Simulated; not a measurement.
Mn3: results and run times by method

Mn3 has 3 atoms, and is taken here with a charge of +1 and with spin multiplicity 11, which need not be its ground state. A run at the RPA@PBE/def2-TZVP level (135 basis functions) finished in 4.8 s, on 4 threads of an Arm Neoverse V2, building on an earlier run. Every run below took under a minute.

Neighbour distances: Mn–Mn 2.32 Å. Single points, computed with an electronic-structure code. Settings: def2-TZVP (135 functions); unrestricted; no search from other starts; started from an earlier run. Each one ran with 4 threads of an Arm Neoverse V2.

Method     Energy (hartree)  Correlation energy (hartree)  Wall time  Notes
LDA        −3445.66621       –                             1.8 s
PBE-D4     −3452.02247       –                             4.8 s
r²SCAN-D4  −3452.61692       –                             20 s
B3LYP-D4   −3452.74244       –                             10 s
HSE06-D4   −3451.98360       –                             7.0 s
PBE0-D4    −3452.00303       –                             7.5 s
RPA@PBE    −3450.70828       −2.16921                      4.8 s      15 frozen orbitals

No ratio to PBE-D4 is drawn for the higher levels, because of a start from an earlier run. ⟨S²⟩ of the unrestricted determinant reaches 31.41, against 30.00 for a pure spin state.

The RPA@PBE run was launched with:
    dft run in.yaml --threads 4 --pin off --events-out ev --progress --plain --max-ram 3916MiB

Times are wall-clock times, each measured once on a host shared with other jobs, which makes it rough. The program was a development build of December 2026, and later builds may differ in speed. Results belong to these settings; their convergence is not shown here.
